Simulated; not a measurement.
# The cost of calculations on GaAlH4

GaAlH4 has 6 atoms, and is taken here as neutral and with spin multiplicity 1. A run at the CCSD(T)/def2-TZVPP level (146 basis functions) took 13 s, on 2 threads of an Arm Neoverse V1.

Neighbour distances: Ga–Al 2.45 Å, Ga–H 1.59 Å, Al–H 1.58 to 1.71 Å. Single points, computed with an electronic-structure code. Each one ran with 2 threads of an Arm Neoverse V1.

| Method | Basis | Energy (hartree) | Correlation energy (hartree) | HOMO–LUMO gap (eV) | Dipole (D) | Wall time | Notes |
| --- | --- | --- | --- | --- | --- | --- | --- |
| BLYP-D4 | def2-TZVPP (146 functions) | −2169.72503 | – | 2.76 | – | 1.6 s |  |
| revPBE-D4 | def2-TZVPP (146 functions) | −2169.46756 | – | 2.83 | – | 1.5 s |  |
| B97M-V | def2-TZVPP (146 functions) | −2169.23242 | – | 3.06 | – | 6.5 s |  |
| r²SCAN-D4 | def2-TZVPP (146 functions) | −2169.60660 | – | 3.16 | 1.37 | 3.7 s | also forces |
| HSE06-D4 | def2-TZVPP (146 functions) | −2169.26940 | – | 3.68 | – | 2.1 s |  |
| PBE0-D4 | def2-TZVPP (146 functions) | −2169.27681 | – | 4.44 | – | 2.2 s |  |
| r²SCANh-D4 | def2-TZVPP (146 functions) | −2169.59326 | – | 3.77 | – | 3.6 s |  |
| PBE-QIDH | def2-TZVPP (146 functions) | −2168.84232 | – | – | – | 3.3 s | 14 frozen orbitals |
| MP2 | def2-QZVPP (279 functions) | −2168.07561 | −0.57410 | – | – | 9.5 s | 14 frozen orbitals |
| RPA@PBE | def2-TZVPP (146 functions) | −2167.98926 | −0.58206 | – | – | 2.5 s | 14 frozen orbitals |
| CCSD(T) | def2-TZVPP (146 functions) | −2167.81380 | −0.35993 | – | – | 13 s | 14 frozen orbitals |

At the same numerical settings on the same kind of machine, PBE-QIDH/def2-TZVPP took about 2.1 times as long as BLYP-D4/def2-TZVPP, RPA@PBE/def2-TZVPP about 1.6 times and CCSD(T)/def2-TZVPP about 8.1 times. No ratio to BLYP-D4/def2-TZVPP is drawn for r²SCAN-D4/def2-TZVPP or MP2/def2-QZVPP, since the runs differ in settings.

The CCSD(T)/def2-TZVPP run was launched with `dft run in.yaml --threads 2 --pin off --events-out ev --progress --plain --max-ram 4352MiB`.

Each time is the wall time of a single run on a host shared with other jobs, which makes it rough. The times of the program are those of a development build of December 2026. Unless noted, its times include a search for a lower state from other starts. Results belong to these settings; their convergence is not shown here.
